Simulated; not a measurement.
# CHGaGeO: results and run times by method

CHGaGeO has 5 atoms, and is taken here as neutral and with spin multiplicity 1. A run at the r²SCAN-D4/def2-SVP level (97 basis functions) finished in 1.4 s, on 2 threads of an Arm Neoverse V2. Every run below took under ten seconds.

Neighbour distances include: Ga–O 2.10 Å, Ge–C 1.84 Å, Ga–C 2.28 Å, C–O 1.23 Å. Single points, run with an electronic-structure code. Each one ran with 2 threads of an Arm Neoverse V2.
- r²SCAN-D4 (def2-SVP, 97 functions; no search from other starts): 1.4 s; energy −4115.08186 hartree
- HF (STO-3G, 47 functions): 1.4 s; energy −4064.30878 hartree

No ratio is drawn from the two times, since the runs differ in settings.

The r²SCAN-D4/def2-SVP run was launched with `dft run input.yaml --threads 2 --pin off --max-ram 4350MiB --events-out events.jsonl --progress --plain --runs-dir runs`.

Each time is the wall time of a single run on a host shared with other jobs, which makes it rough. The times of the program are those of a development build of December 2026. Unless noted, its times include a search for a lower state from other starts. Results belong to these settings; their convergence is not shown here.
